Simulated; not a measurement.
# C2H4AlOSb: results and run times by method

C2H4AlOSb (SMILES [AlH2][C]#C[O][SbH2]) has 9 atoms, and is taken here as neutral and with spin multiplicity 1. A run at the CCSD(T)/def2-TZVPP level (241 basis functions) needed 49 s, on 4 threads of an Intel Xeon 6975P-C (Granite Rapids).

Neighbour distances include: Sb–O 2.03 Å, Al–C 1.87 Å, C–O 1.27 Å, C–C 1.22 Å. Single points, computed with an electronic-structure code. Settings: core potential. Each run used 4 threads of an Intel Xeon 6975P-C (Granite Rapids).

| Method | Basis | Energy (hartree) | Correlation energy (hartree) | HOMO–LUMO gap (eV) | Dipole (D) | Wall time | Notes |
| --- | --- | --- | --- | --- | --- | --- | --- |
| LDA | def2-TZVPP (241 functions) | −633.82403 | – | 2.73 | – | 0.95 s |  |
| revPBE-D4 | def2-TZVPP (241 functions) | −636.48291 | – | 2.82 | – | 1.4 s |  |
| B97M-V | def2-TZVPP (241 functions) | −636.44478 | – | 3.14 | – | 3.7 s |  |
| r²SCAN-D4 | def2-TZVPP (241 functions) | −636.49575 | – | 3.18 | 4.60 | 2.5 s | also forces |
| HSE06-D4 | def2-TZVPP (241 functions) | −636.21123 | – | 3.94 | – | 2.0 s |  |
| PBE0-D4 | def2-TZVPP (241 functions) | −636.22722 | – | 4.70 | – | 1.8 s |  |
| r²SCANh-D4 | def2-TZVPP (241 functions) | −636.47017 | – | 3.89 | – | 2.7 s |  |
| PBE-QIDH | def2-TZVPP (241 functions) | −635.90564 | – | – | – | 3.6 s | 12 frozen orbitals |
| MP2 | def2-QZVPP (443 functions) | −635.35642 | −1.23930 | – | – | 12 s | 12 frozen orbitals |
| RPA@PBE | def2-TZVPP (241 functions) | −635.51592 | −1.48655 | – | – | 4.0 s | 12 frozen orbitals |
| CCSD(T) | def2-TZVPP (241 functions) | −635.11526 | −1.01437 | – | – | 49 s | 12 frozen orbitals |

At the same numerical settings on the same kind of machine, PBE-QIDH/def2-TZVPP took about 2.7 times as long as revPBE-D4/def2-TZVPP, RPA@PBE/def2-TZVPP about 2.9 times and CCSD(T)/def2-TZVPP about 36 times. No ratio to revPBE-D4/def2-TZVPP is drawn for r²SCAN-D4/def2-TZVPP or MP2/def2-QZVPP, since the runs differ in settings.

The CCSD(T)/def2-TZVPP run was launched with `dft run in.yaml --threads 4 --pin off --events-out ev --progress --plain --max-ram 10444MiB`.

Each time is the wall time of a single run on a shared host, where other jobs can slow it. The program was a development build of December 2026, and later builds may differ in speed. Unless noted, its times include a search for a lower state from other starts. Results belong to these settings; their convergence is not shown here.
